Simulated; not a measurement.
The cost of calculations on C5H8AlN

C5H8AlN (SMILES C=C[CH2][Al]([CH3])[C]#N) has 15 atoms, and is taken here as neutral and with spin multiplicity 1. A run at the CCSD(T)/def2-SVP level (142 basis functions) needed 77 s, on 2 threads of an AMD EPYC (Zen 3). Every run below took under five minutes.

Neighbour distances: Al–C 1.94 to 1.96 Å, C–N 1.17 Å, C–C 1.34 to 1.49 Å, C–H 1.09 to 1.11 Å. Single points, computed with an electronic-structure code. Each one ran with 2 threads of an AMD EPYC (Zen 3).

Method   Basis                       Energy (hartree)  Correlation energy (hartree)  HOMO–LUMO gap (eV)  Dipole (D)  Wall time  Notes
PBE0     def2-SVPD (208 functions)   −491.84615        –                             5.29                3.77        20 s       also forces
MP2      def2-TZVPP (340 functions)  −491.54947        −1.08189                      –                   –           36 s       11 frozen orbitals
CCSD(T)  def2-SVP (142 functions)    −491.08609        −0.98399                      –                   –           77 s       11 frozen orbitals

No ratio to PBE0/def2-SVPD is drawn for MP2/def2-TZVPP or CCSD(T)/def2-SVP, since the runs differ in settings.

Another geometry was used too. Neighbour distances: Al–C 1.98 to 2.01 Å, C–N 1.15 Å, C–C 1.33 to 1.49 Å, C–H 1.08 to 1.10 Å. Single point, run with an electronic-structure code. Settings: def2-SVP (142 functions); no search from other starts. r²SCAN-D4 took 5.4 s on 2 threads of an AMD EPYC (Zen 3). Result: energy −492.06722 hartree, HOMO–LUMO gap 3.67 eV.

The CCSD(T)/def2-SVP run was launched with:
    dft run input.yaml --threads 2 --pin off --max-ram 5220MiB --events-out events.jsonl --progress --plain --runs-dir runs

Each time is the wall time of a single run on a shared host, where other jobs can slow it. The times of the program are those of a development build of December 2026. Unless noted, its times include a search for a lower state from other starts. Results belong to these settings; their convergence is not shown here.
